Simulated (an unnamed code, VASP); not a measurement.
# How long does r²SCAN take for RbPbF5?

The system is a crystal of composition RbPbF5. A relaxation of cell and atoms at the r²SCAN+rVV10 level (7 atoms, 6×6×6 k mesh) took 1.7 min in the unnamed code, on 4 threads of an Arm Neoverse V1.

Starting cell: 7 atoms, space group Immm, edges of 6.680 Å, angles of 143°, 105.5° and 86.3°, 23.91 Å³ per atom. Relaxation of cell and atoms, run with the unnamed code. Further output: fields on a grid. Settings: plane waves to 500 eV with PAW; a 6×6×6 k mesh; no spin polarisation. r²SCAN+rVV10 took 1.7 min on 4 threads of an Arm Neoverse V1. Result: relaxed volume 23.20 Å³/atom, gap 0.03 eV.

The cell is the same as at the start above. Single point with forces and stress, computed with VASP 6.6.1. Settings: plane waves to 520 eV with PAW (F, Pb_d, Rb_sv); a 6×6×6 k mesh; no spin polarisation; PBEsol. Result: gap 0.01 eV, pressure 0.1 GPa, largest force 0.103 eV/Å.

The r²SCAN+rVV10 run was launched with `dft run input.yaml --threads 4 --pin off --max-ram 4608MiB --backend cpu --events-out ev --progress --plain --runs-dir out`.

Each time is the wall time of a single run on a host shared with other jobs, which makes it rough. The unnamed code was a development build of December 2026, and later builds may differ in speed. Gaps are read on the k mesh, which can miss the band edges. The results hold for the settings shown, and need not be converged.
